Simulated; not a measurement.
# C5H7NO3: results and run times by method

C5H7NO3 (SMILES N=C(O)C1CC(=O)CO1) has 16 atoms, and is taken here as neutral and with spin multiplicity 1. A run at the CCSD(T)/def2-SVP level (161 basis functions) took 2.1 min, on 2 threads of an Intel Xeon Platinum 8488C (Sapphire Rapids).

Neighbour distances include: C–O 1.20 to 1.41 Å, C–N 1.26 Å, C–C 1.52 to 1.53 Å, O–H 0.97 Å. Single points, computed with an electronic-structure code. Each one ran with 2 threads of an Intel Xeon Platinum 8488C (Sapphire Rapids).
- MP2 (def2-TZVPP, 377 functions; 9 frozen orbitals): 32 s; energy −474.32783 hartree, correlation energy −1.69790 hartree
- CCSD(T) (def2-SVP, 161 functions; 9 frozen orbitals): 2.1 min; energy −473.54025 hartree, correlation energy −1.46429 hartree

No ratio is drawn from the two times, since the runs differ in settings.

Another geometry was used too. Neighbour distances include: C–O 1.20 to 1.42 Å, C–N 1.25 Å, C–C 1.51 to 1.53 Å, O–H 0.97 Å. Single point, run with an electronic-structure code. Settings: def2-SVP (161 functions); no search from other starts. r²SCAN-D4 took 3.0 s on 2 threads of an Intel Xeon Platinum 8488C (Sapphire Rapids). Result: energy −474.54386 hartree, HOMO–LUMO gap 4.32 eV.

The CCSD(T)/def2-SVP run was launched with `dft run input.yaml --threads 2 --pin off --max-ram 5220MiB --events-out events.jsonl --progress --plain --runs-dir runs`.

Each time is the wall time of a single run on a host shared with other jobs, which makes it rough. The times of the program are those of a development build of December 2026. Unless noted, its times include a search for a lower state from other starts. Results belong to these settings; their convergence is not shown here.
